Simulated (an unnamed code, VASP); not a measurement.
# What PBE and r²SCAN cost for LiMg6Hf

The system is a crystal of composition LiMg6Hf. A run at the r²SCAN+U level (8 atoms, 8×8×8 k mesh) needed 18 min in VASP, with 4 MPI ranks on an Intel Xeon Platinum 8259CL (Cascade Lake).

Cell: 8 atoms, space group Amm2, edges of 5.070, 6.360 and 6.360 Å, angles of 59.7°, 90° and 90°, 22.13 Å³ per atom. Single point with forces, stress, populations and fields on a grid, run with the unnamed code. Settings: plane waves to 420 eV with PAW; an 8×8×8 k mesh; no spin polarisation; PBE. Result: no gap, pressure 0.0 GPa, largest force 0.063 eV/Å.

The cell is the same as above. Single point with forces and stress, computed with VASP 6.6.1. Settings: plane waves to 830 eV with PAW (Hf_pv, Li_sv, Mg); an 8×8×8 k mesh; no spin polarisation. r²SCAN+U (U = 5 eV on Hf) took 18 min with 4 MPI ranks on an Intel Xeon Platinum 8259CL (Cascade Lake). Result: no gap, pressure 0.5 GPa, largest force 0.133 eV/Å.

The time of r²SCAN+U includes a first step with PBE, which took 3.2 min.

Each step of the r²SCAN+U run was launched with `mpirun -np 4 vasp_std > vasp.out`.

Times are wall-clock times, each measured once on a shared host, where other jobs can slow it. The results hold for the settings shown, and need not be converged.
